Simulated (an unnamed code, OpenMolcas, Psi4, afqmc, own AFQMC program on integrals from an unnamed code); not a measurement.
C2H6Al: results and run times by method

C2H6Al has 9 atoms, and is taken here as neutral and with spin multiplicity 2. A run at the CCSD(T)/def2-QZVPP level (364 basis functions) took 23 s in the unnamed code, on one NVIDIA H100 GPU and 1 thread of an AMD EPYC 7R13 (Zen 3).

Neighbour distances: Al–C 1.98 Å, C–H 1.10 to 1.11 Å. Single points, run with the unnamed code. Settings: unrestricted. Each run used one NVIDIA H100 GPU and 1 thread of an AMD EPYC 7R13 (Zen 3).

Method    Basis                       Energy (hartree)  Correlation energy (hartree)  Wall time  Notes
PBE       def2-TZVP (135 functions)   −321.99616        –                             3.2 s
r²SCAN    def2-TZVP (135 functions)   −322.17293        –                             5.5 s
B3LYP     def2-TZVP (135 functions)   −322.28285        –                             2.0 s
PBE0      def2-TZVP (135 functions)   −322.03548        –                             4.5 s
ωB97M-V   def2-TZVP (135 functions)   −322.17360        –                             3.8 s
B2PLYP    def2-TZVP (135 functions)   −322.04741        –                             2.7 s      7 frozen orbitals
CCSD(T)   def2-TZVPP (188 functions)  −321.63326        −0.47598                      6.5 s      7 frozen orbitals
CCSD(T)   def2-QZVPP (364 functions)  −321.66759        −0.49937                      23 s       7 frozen orbitals
CCSDT(Q)  def2-SVP (76 functions)     −321.38095        −0.39647                      42 s       7 frozen orbitals

No ratio to PBE/def2-TZVP is drawn for the higher levels, because of different settings or searches for a lower state.

The geometry is the same as above. Single point, computed with afqmc (an in-house AFQMC program). Settings: def2-SVP (76 functions); unrestricted; 17 correlated electrons; integrals made beforehand. AFQMC/HF (phaseless, with the HF trial state; statistical error 1.12 millihartree) result: energy −321.38282 hartree.

Another geometry was used too. Neighbour distances: Al–C 1.97 Å, C–H 1.09 to 1.10 Å. Single points, run with Psi4 1.11. Settings: def2-SVPD (112 functions); unrestricted.

Method  Energy (hartree)  Correlation energy (hartree)  Dipole (D)  Notes
r²SCAN  −322.00272        –                             0.47        also forces
HF      −320.98871        –                             0.29        also forces
BHLYP   −322.02934        –                             0.27        also forces
MP2     −321.34847        −0.35976                      –           7 frozen orbitals

No ratio to r²SCAN is drawn for BHLYP or MP2, since the runs differ in hardware or settings.

The geometry is the same as just above. Single points, computed with OpenMolcas 26.06. Settings: def2-SVPD (112 functions); unrestricted. Hardware for each run: 1 thread of an AMD EPYC 7R43 (Zen 3).

Method  Energy (hartree)  Dipole (D)  Notes
PBE     −321.82528        0.50        also forces
r²SCAN  −322.00275        0.47
HF      −320.98871        0.29        also forces
B3LYP   −322.10966        0.34        also forces

With matching settings and hardware, B3LYP took about as long as PBE. No ratio to PBE is drawn for r²SCAN, since the runs differ in settings.

The CCSD(T)/def2-QZVPP run was launched with:
    dft run in.yaml --threads 1 --pin off --events-out ev --progress --plain --max-ram 24576MiB --backend cuda --devices 0, --max-vram 18GiB

Times are wall-clock times, each measured once on a host shared with other jobs, which makes it rough. Other jobs may have used the GPU too. The times of the unnamed code are those of a development build of December 2026. Unless noted, its times include a search for a lower state from other starts. The results hold for the settings shown, and need not be converged.
